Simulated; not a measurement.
# What r²SCAN and CCSD(T) cost for C4H6N2SSe

C4H6N2SSe (SMILES CCSc1ncn[se]1) has 14 atoms, and is taken here as neutral and with spin multiplicity 1. A run at the CCSD(T)/def2-SVP level (164 basis functions) finished in 76 s, on 4 threads of an Arm Neoverse V2.

Neighbour distances include: N–Se 1.81 Å, C–Se 1.89 Å, C–S 1.73 to 1.82 Å, C–N 1.30 to 1.37 Å. Single points, computed with an electronic-structure code. Each run used 4 threads of an Arm Neoverse V2.

| Method | Basis | Energy (hartree) | Correlation energy (hartree) | Wall time | Notes |
| --- | --- | --- | --- | --- | --- |
| MP2 | def2-TZVPP (360 functions) | −3062.82600 | −1.50633 | 15 s | 20 frozen orbitals |
| CCSD(T) | def2-SVP (164 functions) | −3061.90414 | −1.32930 | 76 s | 20 frozen orbitals |

No cost ratio is given, since the runs differ in settings.

Another geometry was used too. Neighbour distances include: N–Se 1.79 Å, C–Se 1.90 Å, C–S 1.72 to 1.83 Å, C–N 1.30 to 1.35 Å. Single point, run with an electronic-structure code. Settings: def2-SVP (164 functions); no search from other starts. r²SCAN-D4 took 2.9 s on 4 threads of an Arm Neoverse V2. Result: energy −3064.47885 hartree.

The CCSD(T)/def2-SVP run was launched with `dft run input.yaml --threads 4 --pin off --max-ram 7830MiB --events-out events.jsonl --progress --plain --runs-dir runs`.

Each time is the wall time of a single run on a shared host, where other jobs can slow it. The program was a development build of December 2026, and later builds may differ in speed. Unless noted, its times include a search for a lower state from other starts. The results hold for the settings shown, and need not be converged.
